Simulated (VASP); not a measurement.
# HfTi2Ge3 at 2 levels of theory: results, times and hardware

The system is a crystal of composition HfTi2Ge3. A run at the r²SCAN level (6 atoms, 12×12×4 k mesh) took 24 min in VASP, with 1 MPI rank on an AMD EPYC (Zen 5).

Cell: 6 atoms, space group P-3m1, edges of 3.774, 3.774 and 8.928 Å, angles of 90°, 90° and 120°, 18.35 Å³ per atom. Single points with forces and stress, computed with VASP 6.6.1. Settings: a 12×12×4 k mesh; no spin polarisation.

| Method | Basis | Gap (eV) | Pressure (GPa) | Largest force (eV/Å) | Wall time | Hardware |
| --- | --- | --- | --- | --- | --- | --- |
| PBE | PAW (Ge_d, Hf_pv, Ti_sv), 500 eV | none | −0.1 | 0.031 | 5.4 min | 1 MPI rank, Intel Xeon |
| r²SCAN | PAW (Ge_d, Hf_pv, Ti_sv), 550 eV | none | −1.4 | 0.150 | 24 min | 1 MPI rank, AMD EPYC (Zen 5) |

No cost ratio is given, since the runs differ in hardware and settings. The time of r²SCAN includes a first step with PBE, which took 5.3 min.

Each step of the r²SCAN run was launched with `mpirun -np 1 vasp_std > vasp.out`.

Times are wall-clock times, each measured once on a shared host, where other jobs can slow it. The results hold for the settings shown, and need not be converged.
